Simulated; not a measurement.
# How long does r²SCAN take for C4H6BBrSi?

C4H6BBrSi (SMILES BC1=CC(Br)=C[SiH2]1) has 13 atoms, and is taken here as neutral and with spin multiplicity 1. A run at the r²SCAN-D4/def2-SVP level (150 basis functions) finished in 6.0 s, on 2 threads of an Arm Neoverse V2. Every run below took under ten seconds.

Neighbour distances include: C–Br 1.91 Å, Si–C 1.89 to 1.90 Å, C–C 1.34 to 1.45 Å, B–C 1.54 Å. Single points, computed with an electronic-structure code. Hardware for each run: 2 threads of an Arm Neoverse V2.
- r²SCAN-D4 (def2-SVP, 150 functions; no search from other starts): 6.0 s; energy −3043.79685 hartree, HOMO–LUMO gap 2.95 eV
- HF (STO-3G, 58 functions): 0.44 s; energy −3007.71363 hartree

No ratio is drawn from the two times, since the runs differ in settings.

The r²SCAN-D4/def2-SVP run was launched with `dft run input.yaml --threads 2 --pin off --max-ram 5220MiB --events-out events.jsonl --progress --plain --runs-dir runs`.

Times are wall-clock times, each measured once on a host shared with other jobs, which makes it rough. The times of the program are those of a development build of December 2026. Unless noted, its times include a search for a lower state from other starts. The results hold for the settings shown, and need not be converged.
